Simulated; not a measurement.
# CH5AlBFO at 2 levels of theory: results, times and hardware

CH5AlBFO (SMILES B[C](O)(F)[AlH2]) has 10 atoms, and is taken here as neutral and with spin multiplicity 1. A geometry optimisation at the PBE0/def2-SVP level (99 basis functions) took 89 s, on 2 threads of an Arm Neoverse V2. Every run below took under five minutes.

Neighbour distances at the start include: Al–C 1.98 Å, C–F 1.44 Å, C–O 1.41 Å, B–C 1.54 Å. Geometry optimisations, run with an electronic-structure code. Settings: def2-SVP (99 functions).

| Method | Energy (hartree) | Dipole (D) | Wall time | Hardware |
| --- | --- | --- | --- | --- |
| PBE-D4 | −482.76069 | 2.52 | 34 s | 4 threads, virtual AMD Turin |
| PBE0 | −482.78550 | 2.39 | 89 s | 2 threads, Arm Neoverse V2 |

No cost ratio is given, since the runs differ in hardware and settings.

The PBE0 run was launched with `dft run input.yaml --threads 2 --pin off --max-ram 3072MiB --backend cpu --events-out ev --progress --plain --runs-dir out`.

Times are wall-clock times, each measured once on a shared host, where other jobs can slow it. The program was a development build of December 2026, and later builds may differ in speed. Unless noted, its times include a search for a lower state from other starts. The results hold for the settings shown, and need not be converged.
